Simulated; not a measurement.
C8H21GaO: results and run times by method

C8H21GaO has 31 atoms, and is taken here as neutral and with spin multiplicity 3, which need not be its ground state. A run at the PBE0-D4/def2-TZVP level (453 basis functions) took 2.5 min, on 4 threads of an AMD EPYC 7R43 (Zen 3). Every run below took under five minutes.

Neighbour distances include: Ga–O 2.24 Å, Ga–C 2.01 Å, C–O 1.42 Å, C–C 1.53 to 1.54 Å. Single points, computed with an electronic-structure code. Settings: def2-TZVP (453 functions); unrestricted; no search from other starts. Each one ran with 4 threads of an AMD EPYC 7R43 (Zen 3).

Method     Energy (hartree)  Wall time  Notes
PBE-D4     −2316.69992       79 s       started from an earlier run
r²SCAN-D4  −2317.25722       1.9 min    started from an earlier run
PBE0-D4    −2316.78182       2.5 min

No ratio to PBE-D4 is drawn for r²SCAN-D4 or PBE0-D4, because of different settings or a start from an earlier run.

The PBE0-D4 run was launched with:
    dft run in.yaml --threads 4 --pin off --events-out ev --progress --plain --max-ram 6963MiB

Times are wall-clock times, each measured once on a host shared with other jobs, which makes it rough. The times of the program are those of a development build of December 2026. Results belong to these settings; their convergence is not shown here.
